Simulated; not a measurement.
What PBEsol and HSE06 cost for ZnGa31Sb32

The system is a supercell of composition ZnGa31Sb32 with a charge of +1 per cell. A run at the HSE06 level (64 atoms, 1×1×1 shifted k mesh) took 3.4 min, on one NVIDIA GB300 GPU and 8 threads of an Arm Neoverse V2.

Cell: 64 atoms, edges of 12.227 Å, angles of 90°, 28.56 Å³ per atom. Single point with forces, populations and analysis of states, run with an electronic-structure code. Settings: plane waves to 420 eV with PAW; a 1×1×1 shifted k mesh; spin-polarised; symmetry off. HSE06 took 3.4 min on one NVIDIA GB300 GPU and 8 threads of an Arm Neoverse V2. Result: largest force 0.190 eV/Å.

At one k point in this cell, the results of HSE06 may be off.

Starting cell: 64 atoms, edges of 12.227 Å, angles of 90°, 28.56 Å³ per atom. Its atoms' positions may differ from those above. Relaxation of the atoms, run with an electronic-structure code. Further output: populations. Settings: plane waves to 420 eV with PAW; a 1×1×1 shifted k mesh; spin-polarised; symmetry off. PBEsol took 20 s on one NVIDIA GB300 GPU and 8 threads of an Arm Neoverse V2. Result: no gap, net moment 0.91 μB.

The HSE06 run was launched with:
    dft run in.yaml --threads 8 --pin off --max-ram 118750MiB --runs-dir r --events-out ev --progress --plain --backend cuda --devices 0,

Each time is the wall time of a single run on a shared host, where other jobs can slow it. Other jobs may have used the GPU too. The times of the program are those of a development build of December 2026. With spin, its times can include a search for a lower state. The 1×1×1 mesh is coarse, and a denser one would cost more. Results belong to these settings; their convergence is not shown here.
